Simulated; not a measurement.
# The cost of calculations on BeGeH2

BeGeH2 has 4 atoms, and is taken here as neutral and with spin multiplicity 1. A run at the CCSD(T)/def2-QZVPP level (185 basis functions) needed 14 s, on 1 thread of an Arm Neoverse V2.

Neighbour distances: Be–Ge 2.30 Å, Ge–H 1.60 Å, Be–H 1.35 Å. Single points, run with an electronic-structure code. Settings: def2-QZVPP (185 functions). Hardware for each run: 1 thread of an Arm Neoverse V2.

| Method | Energy (hartree) | Correlation energy (hartree) | Wall time | Notes |
| --- | --- | --- | --- | --- |
| BLYP | −2092.97753 | – | 21 s | unrestricted |
| PBE | −2092.56780 | – | 13 s | unrestricted |
| B97M-V | −2092.55129 | – | 63 s | unrestricted |
| r²SCAN | −2092.89370 | – | 29 s | unrestricted |
| HF | −2091.15393 | – | 12 s | unrestricted |
| B3LYP | −2092.98279 | – | 26 s | unrestricted |
| PBE0 | −2092.62594 | – | 20 s | unrestricted |
| ωB97M-V | −2092.78852 | – | 40 s | unrestricted |
| B2PLYP | −2092.48563 | – | 24 s | 15 frozen orbitals; unrestricted |
| CCSD(T) | −2091.32976 | −0.18310 | 14 s | 15 frozen orbitals |

No ratio to PBE is drawn for the higher levels, because of different settings or searches for a lower state. ⟨S²⟩ of the unrestricted determinant reaches 0.64, against 0.00 for a pure spin state.

The CCSD(T) run was launched with `dft run in.yaml --threads 1 --pin off --events-out ev --progress --plain --max-ram 2393MiB`.

Each time is the wall time of a single run on a host shared with other jobs, which makes it rough. The program was a development build of December 2026, and later builds may differ in speed. Unless noted, its times include a search for a lower state from other starts. Results belong to these settings; their convergence is not shown here.
